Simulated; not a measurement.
# The cost of calculations on WSe2

The system is a periodic cell of composition WSe2. A run at the r²SCAN level (96 atoms, 1×1×1 shifted k mesh) took 8.0 s, on one NVIDIA H100 GPU and 4 threads of an AMD EPYC 7R13 (Zen 3).

Cell: 96 atoms, space group P6_3/mmc, edges of 13.000, 13.000 and 12.826 Å, angles of 90°, 90° and 120°, 19.55 Å³ per atom. Single points, computed with an electronic-structure code. Settings: no spin polarisation. Hardware for each run: one NVIDIA H100 GPU and 4 threads of an AMD EPYC 7R13 (Zen 3).

| Method | Basis | k mesh | Gap (eV) | Pressure (GPa) | Largest force (eV/Å) | Wall time | Notes |
| --- | --- | --- | --- | --- | --- | --- | --- |
| PBE | PAW (an earlier set), 420 eV | 1×1×1 | 1.33 | – | – | 3.4 s |  |
| r²SCAN | PAW (an earlier set), 500 eV | 1×1×1 shifted | 1.52 | 6.3 | 0.213 | 8.0 s | also forces and stress |

No cost ratio is given, since the runs differ in settings.

Times are wall-clock times, each measured once on a shared host, where other jobs can slow it. Other jobs may have used the GPU too. The program was a development build of December 2026, and later builds may differ in speed. Gaps are read on the k mesh, which can miss the band edges. Results belong to these settings; their convergence is not shown here.
